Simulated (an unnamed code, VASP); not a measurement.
# What PBE and HSE06 cost for MgTe

The system is a crystal of composition MgTe. A run at the HSE06 level (2 atoms, 4×4×4 k mesh) needed 94 s in VASP, with 1 MPI rank on an Intel Xeon 6975P-C (Granite Rapids).

Cell: 2 atoms, space group Pm-3m, edges of 3.707 Å, angles of 90°, 25.48 Å³ per atom. Single points, run with VASP 6.6.1. Settings: plane waves to 520 eV with PAW (Mg, Te); no spin polarisation. Hardware for each run: 1 MPI rank on an Intel Xeon 6975P-C (Granite Rapids).

| Method | k mesh | Gap (eV) | Pressure (GPa) | Wall time |
| --- | --- | --- | --- | --- |
| PBE | 6×6×6 | none | −0.2 | 5.3 s |
| HSE06 | 4×4×4 | none | −0.7 | 94 s |

No cost ratio is given, since the runs differ in settings. The time of HSE06 includes a first step with PBE, which took 3.4 s.

The cell is the same as above. Single points with bands on a path and Wannier functions, run with the unnamed code. Settings: a 6×6×6 k mesh; no spin polarisation. Each run used 4 threads of an Arm Neoverse V2.

| Method | Basis | Gap (eV) |
| --- | --- | --- |
| PBE | PAW, 420 eV | none |
| r²SCAN | PAW, 500 eV | none |

Each step of the HSE06 run was launched with `mpirun -np 1 vasp_std > vasp.out`.

Times are wall-clock times, each measured once on a host shared with other jobs, which makes it rough. The results hold for the settings shown, and need not be converged.
